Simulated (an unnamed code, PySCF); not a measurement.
# How long does RPA@PBE0 take for CH3Cl3NTa?

CH3Cl3NTa has 9 atoms, and is taken here with a charge of −1 and with spin multiplicity 2. A run at the RPA@PBE0/def2-mTZVPP level (175 basis functions) needed 31 s in the unnamed code, on 4 threads of an Arm Neoverse V2.

Neighbour distances: Ta–Cl 2.32 Å, Ta–N 1.76 Å, C–N 1.42 Å, C–H 1.11 Å. Single point, run with PySCF 2.14.0 (with in-house routines). Settings: ma-def2-SVP (153 functions); unrestricted; density fitting; core potential; B3LYP-D3(BJ). Result: energy −1532.14642 hartree.

The highest filled level lies above zero in at least one run, where the extra charge is then held only by the finite basis.

Another geometry was used too. Neighbour distances: Ta–Cl 2.19 to 2.43 Å, Ta–N 2.09 Å, C–N 1.34 Å, C–H 1.01 to 1.28 Å. The geometry need not be a minimum. Single point, run with the unnamed code. Settings: def2-mTZVPP (175 functions); unrestricted; core potential. RPA@PBE0 (17 frozen orbitals) took 31 s on 4 threads of an Arm Neoverse V2. Result: energy −1530.63390 hartree, correlation energy −1.54790 hartree.

The RPA@PBE0/def2-mTZVPP run was launched with `dft run in.yaml --threads 4 --pin off --events-out ev --progress --plain --max-ram 11315MiB`.

Times are wall-clock times, each measured once on a host shared with other jobs, which makes it rough. The times of the unnamed code are those of a development build of December 2026. Unless noted, its times include a search for a lower state from other starts. The results hold for the settings shown, and need not be converged.
